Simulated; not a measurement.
# The cost of calculations on C2H3AlBF

C2H3AlBF has 8 atoms, and is taken here as neutral and with spin multiplicity 1. A run at the CCSD(T)/def2-SVP level (89 basis functions) took 14 s, on 1 thread of an Intel Xeon at 2.5 GHz (Skylake/Cascade Lake).

Neighbour distances include: Al–F 1.67 Å, Al–C 1.95 to 2.40 Å, Al–B 2.08 Å, C–C 1.38 Å. Single points, computed with an electronic-structure code. Hardware for each run: 1 thread of an Intel Xeon at 2.5 GHz (Skylake/Cascade Lake).
- MP2 (def2-TZVPP, 208 functions; 9 frozen orbitals): 17 s; energy −444.35098 hartree, correlation energy −0.72311 hartree
- CCSD(T) (def2-SVP, 89 functions; 9 frozen orbitals): 14 s; energy −443.93121 hartree, correlation energy −0.62952 hartree

No cost ratio is given, since the runs differ in settings.

Another geometry was used too. Neighbour distances include: Al–F 1.66 Å, Al–C 2.02 to 2.41 Å, Al–B 2.05 Å, C–C 1.37 Å. Single point, run with an electronic-structure code. Settings: def2-SVP (89 functions); no search from other starts. r²SCAN-D4 took 4.5 s on 1 thread of an Intel Xeon at 2.5 GHz (Skylake/Cascade Lake). Result: energy −444.77521 hartree.

The CCSD(T)/def2-SVP run was launched with `dft run input.yaml --threads 1 --pin off --max-ram 2610MiB --events-out events.jsonl --progress --plain --runs-dir runs`.

Times are wall-clock times, each measured once on a host shared with other jobs, which makes it rough. The times of the program are those of a development build of December 2026. Unless noted, its times include a search for a lower state from other starts. Results belong to these settings; their convergence is not shown here.
